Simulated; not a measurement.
CH3CuGeSi at 2 levels of theory: results, times and hardware

CH3CuGeSi has 7 atoms, and is taken here as neutral and with spin multiplicity 1. A run at the r²SCAN-D4/def2-SVP level (110 basis functions) finished in 1.8 s, on 2 threads of an Intel Xeon 6975P-C (Granite Rapids).

Neighbour distances include: Cu–Ge 2.36 Å, Ge–C 1.91 Å, Si–C 1.78 Å, Ge–H 1.58 Å. Single points, computed with an electronic-structure code. Each one ran with 2 threads of an Intel Xeon 6975P-C (Granite Rapids).

Method     Basis                     Energy (hartree)  HOMO–LUMO gap (eV)  Wall time  Notes
r²SCAN-D4  def2-SVP (110 functions)  −4046.14322       1.64                1.8 s      no search from other starts
HF         STO-3G (53 functions)     −3996.68220       –                   2.8 s

No ratio is drawn from the two times, since the runs differ in settings.

The r²SCAN-D4/def2-SVP run was launched with:
    dft run input.yaml --threads 2 --pin off --max-ram 4350MiB --events-out events.jsonl --progress --plain --runs-dir runs

Each time is the wall time of a single run on a host shared with other jobs, which makes it rough. The program was a development build of December 2026, and later builds may differ in speed. Unless noted, its times include a search for a lower state from other starts. The results hold for the settings shown, and need not be converged.
